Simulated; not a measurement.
# C2H6BeGe: results and run times by method

C2H6BeGe has 10 atoms, and is taken here as neutral and with spin multiplicity 1. A run at the r²SCAN-D4/def2-SVP level (99 basis functions) took 2.2 s, on 2 threads of an Arm Neoverse V1. Every run below took under ten seconds.

Neighbour distances include: Ge–C 1.83 Å, Be–Ge 2.48 Å, C–C 1.50 Å, Be–C 1.96 to 2.13 Å. Single points, run with an electronic-structure code. Each one ran with 2 threads of an Arm Neoverse V1.
- r²SCAN-D4 (def2-SVP, 99 functions; no search from other starts): 2.2 s; energy −2171.07860 hartree
- HF (STO-3G, 39 functions): 0.20 s; energy −2144.38889 hartree

No ratio is drawn from the two times, since the runs differ in settings.

The r²SCAN-D4/def2-SVP run was launched with `dft run input.yaml --threads 2 --pin off --max-ram 4350MiB --events-out events.jsonl --progress --plain --runs-dir runs`.

Each time is the wall time of a single run on a shared host, where other jobs can slow it. The program was a development build of December 2026, and later builds may differ in speed. Unless noted, its times include a search for a lower state from other starts. Results belong to these settings; their convergence is not shown here.
